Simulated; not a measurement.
What r²SCAN and PBE0 cost for C2H6InN

C2H6InN has 10 atoms, and is taken here with a charge of −1 and with spin multiplicity 2. A run at the PBE0/def2-TZVPD level (221 basis functions) finished in 11 s, on 2 threads of an Arm Neoverse V1. Every run below took under a minute.

Neighbour distances include: In–N 2.43 Å, C–N 1.15 Å, C–C 1.45 Å, In–H 1.74 Å. Single point, computed with an electronic-structure code. Settings: def2-TZVPD (221 functions); unrestricted; no search from other starts; core potential. PBE0 took 11 s on 2 threads of an Arm Neoverse V1. Result: energy −324.53023 hartree.

Another geometry was used too. Neighbour distances include: In–N 2.44 Å, C–N 1.17 Å, C–C 1.45 Å, In–H 1.75 Å. Single point with forces, computed with an electronic-structure code. Settings: def2-TZVP (179 functions); unrestricted; no search from other starts; core potential. r²SCAN+rVV10 took 55 s on 2 threads of an Arm Neoverse V1. Result: energy −324.59568 hartree.

The PBE0/def2-TZVPD run was launched with:
    dft run input.yaml --threads 2 --pin off --max-ram 5220MiB --events-out events.jsonl --progress --plain --runs-dir runs

Times are wall-clock times, each measured once on a host shared with other jobs, which makes it rough. The program was a development build of December 2026, and later builds may differ in speed. Results belong to these settings; their convergence is not shown here.
